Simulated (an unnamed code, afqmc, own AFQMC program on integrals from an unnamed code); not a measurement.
# BeCl at 10 levels of theory: results, times and hardware

BeCl has 2 atoms, and is taken here with a charge of −1 and with spin multiplicity 1. A run at the CCSDT(Q)/aug-cc-pVDZ level (50 basis functions) needed 4.0 s in the unnamed code, on 1 thread of an AMD EPYC 9R45 (Zen 5).

Neighbour distances: Be–Cl 1.94 Å. The geometry need not be a minimum. Single points, run with the unnamed code.

| Method | Basis | Energy (hartree) | Correlation energy (hartree) | Wall time | Hardware | Notes |
| --- | --- | --- | --- | --- | --- | --- |
| PBE | def2-TZVPD (68 functions) | −474.78411 | – | 0.94 s | 1 thread, AMD EPYC 7R13 (Zen 3) | unrestricted |
| r²SCAN | def2-TZVPD (68 functions) | −474.96136 | – | 3.8 s | 1 thread, AMD EPYC 7R13 (Zen 3) | unrestricted |
| HF | aug-cc-pVDZ (50 functions) | −474.18383 | – | 0.48 s | 1 thread, AMD EPYC 9R45 (Zen 5) | unrestricted |
| B3LYP | def2-TZVPD (68 functions) | −475.03056 | – | 1.1 s | 1 thread, AMD EPYC 7R13 (Zen 3) | unrestricted |
| PBE0 | def2-TZVPD (68 functions) | −474.82580 | – | 1.4 s | 1 thread, AMD EPYC 7R13 (Zen 3) | unrestricted |
| ωB97M-V | def2-TZVPD (68 functions) | −474.97665 | – | 3.0 s | 1 thread, AMD EPYC 7R13 (Zen 3) | unrestricted |
| B2PLYP | def2-TZVPD (68 functions) | −474.85585 | – | 2.8 s | 1 thread, AMD EPYC 7R13 (Zen 3) | 6 frozen orbitals; unrestricted |
| CCSD(T) | def2-TZVPPD (73 functions) | −474.46055 | −0.27587 | 0.69 s | 1 thread, Arm Neoverse V2 | 6 frozen orbitals |
| CCSD(T) | def2-QZVPPD (115 functions) | −474.49849 | −0.30047 | 2.4 s | 1 thread, Arm Neoverse V2 | 6 frozen orbitals |
| CCSDT(Q) | aug-cc-pVDZ (50 functions) | −474.40677 | −0.22396 | 4.0 s | 1 thread, AMD EPYC 9R45 (Zen 5) | 6 frozen orbitals |

No ratio to PBE/def2-TZVPD is drawn for the higher levels, because of different hardware or settings or searches for a lower state. The highest filled level lies above zero in at least one run, where the extra charge is then held only by the finite basis. ⟨S²⟩ of the unrestricted determinant reaches 0.26, against 0.00 for a pure spin state.

The geometry is the same as above. Single point, run with afqmc (an in-house AFQMC program). Settings: aug-cc-pVDZ (50 functions); unrestricted; 10 correlated electrons; integrals made beforehand. AFQMC/HF (phaseless, with the HF trial state; statistical error 1.40 millihartree) result: energy −474.40428 hartree.

The CCSDT(Q)/aug-cc-pVDZ run was launched with `dft run in.yaml --threads 1 --pin off --events-out ev --progress --plain --max-ram 1382MiB`.

Times are wall-clock times, each measured once on a shared host, where other jobs can slow it. The times of the unnamed code are those of a development build of December 2026. Unless noted, its times include a search for a lower state from other starts. Results belong to these settings; their convergence is not shown here.
